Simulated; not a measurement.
# The cost of calculations on CH6BeSn

CH6BeSn has 9 atoms, and is taken here as neutral and with spin multiplicity 1. A run at the CCSD(T)/def2-TZVP level (136 basis functions) needed 51 s, on 1 thread of an Arm Neoverse V2.

Neighbour distances: Be–Sn 2.35 Å, Be–C 1.70 Å, Sn–H 1.89 Å, C–H 1.10 Å. Single points, run with an electronic-structure code. Settings: core potential. Hardware for each run: 1 thread of an Arm Neoverse V2.

| Method | Basis | Energy (hartree) | Correlation energy (hartree) | HOMO–LUMO gap (eV) | Dipole (D) | Wall time | Notes |
| --- | --- | --- | --- | --- | --- | --- | --- |
| PBE0 | def2-TZVPD (169 functions) | −270.69932 | – | 6.13 | 2.82 | 8.4 s | also forces |
| CCSD(T) | def2-TZVP (136 functions) | −269.98525 | −0.63972 | – | – | 51 s | 5 frozen orbitals |

No ratio is drawn from the two times, since the runs differ in settings.

The CCSD(T)/def2-TZVP run was launched with `dft run input.yaml --threads 1 --pin off --max-ram 2610MiB --events-out events.jsonl --progress --plain --runs-dir runs`.

Times are wall-clock times, each measured once on a shared host, where other jobs can slow it. The times of the program are those of a development build of December 2026. Unless noted, its times include a search for a lower state from other starts. Results belong to these settings; their convergence is not shown here.
